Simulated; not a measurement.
# The cost of calculations on Ga3As3

Ga3As3 has 6 atoms, and is taken here with a charge of +1 and with spin multiplicity 2. A run at the RPA@PBE/def2-SVP level (192 basis functions) needed 17 s, on 4 threads of an Arm Neoverse V2, building on an earlier run. Every run below took under a minute.

Neighbour distances: As–As 2.42 to 2.54 Å, Ga–As 2.52 to 2.78 Å, Ga–Ga 2.59 Å. Single points, run with an electronic-structure code. Settings: unrestricted; no search from other starts. Each run used 4 threads of an Arm Neoverse V2.

| Method | Basis | Energy (hartree) | Correlation energy (hartree) | Wall time | Notes |
| --- | --- | --- | --- | --- | --- |
| LDA | def2-SVP (192 functions) | −12461.64600 | – | 3.6 s | started from an earlier run |
| PBE-D4 | def2-SVP (192 functions) | −12478.70560 | – | 7.5 s | started from an earlier run |
| r²SCAN-D4 | def2-SVP (192 functions) | −12480.51223 | – | 22 s | started from an earlier run; also forces |
| HF | 6-31G (162 functions) | −12470.16154 | – | 17 s |  |
| B3LYP-D4 | 6-31G (162 functions) | −12480.24875 | – | 13 s |  |
| PBE0-D4 | def2-SVP (192 functions) | −12478.98984 | – | 11 s | started from an earlier run |
| MP2 | def2-SVP (192 functions) | −12471.95246 | −1.29683 | 25 s | 54 frozen orbitals; started from an earlier run |
| RPA@PBE | def2-SVP (192 functions) | −12472.34054 | −1.79406 | 17 s | 54 frozen orbitals; started from an earlier run |

With matching settings and hardware, B3LYP-D4/6-31G took about 0.76 times as long as HF/6-31G. A ratio under one can come from fewer iterations or a quieter host. No ratio to HF/6-31G is drawn for PBE0-D4/def2-SVP, MP2/def2-SVP or RPA@PBE/def2-SVP, since the runs differ in settings.

The RPA@PBE/def2-SVP run was launched with `dft run in.yaml --threads 4 --pin off --events-out ev --progress --plain --max-ram 4787MiB`.

Times are wall-clock times, each measured once on a shared host, where other jobs can slow it. The program was a development build of December 2026, and later builds may differ in speed. The results hold for the settings shown, and need not be converged.
